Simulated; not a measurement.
# The cost of calculations on C7H5NO

C7H5NO (SMILES C#Cc1ccc(C=O)[nH]1) has 14 atoms, and is taken here as neutral and with spin multiplicity 1. A run at the CCSD(T)/def2-SVP level (151 basis functions) finished in 1.9 min, on 2 threads of an Intel Xeon at 2.5 GHz (Skylake/Cascade Lake). Every run below took under five minutes.

Neighbour distances include: C–O 1.22 Å, C–N 1.37 Å, C–C 1.21 to 1.45 Å, N–H 1.01 Å. Single points, computed with an electronic-structure code. Hardware for each run: 2 threads of an Intel Xeon at 2.5 GHz (Skylake/Cascade Lake).

| Method | Basis | Energy (hartree) | Correlation energy (hartree) | Wall time | Notes |
| --- | --- | --- | --- | --- | --- |
| MP2 | def2-TZVPP (349 functions) | −398.88362 | −1.51386 | 53 s | 9 frozen orbitals |
| CCSD(T) | def2-SVP (151 functions) | −398.25165 | −1.32942 | 1.9 min | 9 frozen orbitals |

No cost ratio is given, since the runs differ in settings.

Another geometry was used too. Neighbour distances include: C–O 1.21 Å, C–N 1.36 to 1.37 Å, C–C 1.20 to 1.44 Å, N–H 1.01 Å. Single point, computed with an electronic-structure code. Settings: def2-SVP (151 functions); no search from other starts. r²SCAN-D4 took 5.4 s on 2 threads of an Intel Xeon at 2.5 GHz (Skylake/Cascade Lake). Result: energy −399.13343 hartree, HOMO–LUMO gap 3.41 eV.

The CCSD(T)/def2-SVP run was launched with `dft run input.yaml --threads 2 --pin off --max-ram 5220MiB --events-out events.jsonl --progress --plain --runs-dir runs`.

Times are wall-clock times, each measured once on a host shared with other jobs, which makes it rough. The program was a development build of December 2026, and later builds may differ in speed. Unless noted, its times include a search for a lower state from other starts. Results belong to these settings; their convergence is not shown here.
